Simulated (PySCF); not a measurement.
# C6H11N at 2 levels of theory: results, times and hardware

C6H11N (SMILES C=NC1(C)CCC1) has 18 atoms, and is taken here as neutral and with spin multiplicity 1. An NMR calculation at the WP04/6-31G* level (120 basis functions) finished in 17 s in PySCF, on 1 thread of an AMD EPYC 7R43 (Zen 3). Every run below took under a minute.

Neighbour distances: C–N 1.25 to 1.43 Å, C–C 1.53 to 1.55 Å, C–H 1.08 to 1.10 Å. NMR calculations with field gradients, computed with PySCF 2.14.0 (with in-house routines). Settings: density fitting. Hardware for each run: 1 thread of an AMD EPYC 7R43 (Zen 3).
- LC-ωPBE (MINI, 46 functions; continuum solvent, water): 11 s; mean C shielding 178.4 ppm, mean H shielding 27.54 ppm, HOMO–LUMO gap 12.09 eV
- WP04 (6-31G*, 120 functions): 17 s; mean C shielding 133.5 ppm, mean H shielding 29.94 ppm, HOMO–LUMO gap 5.83 eV

No cost ratio is given, since the runs differ in settings.

Each time is the wall time of a single run on a shared host, where other jobs can slow it. The results hold for the settings shown, and need not be converged.
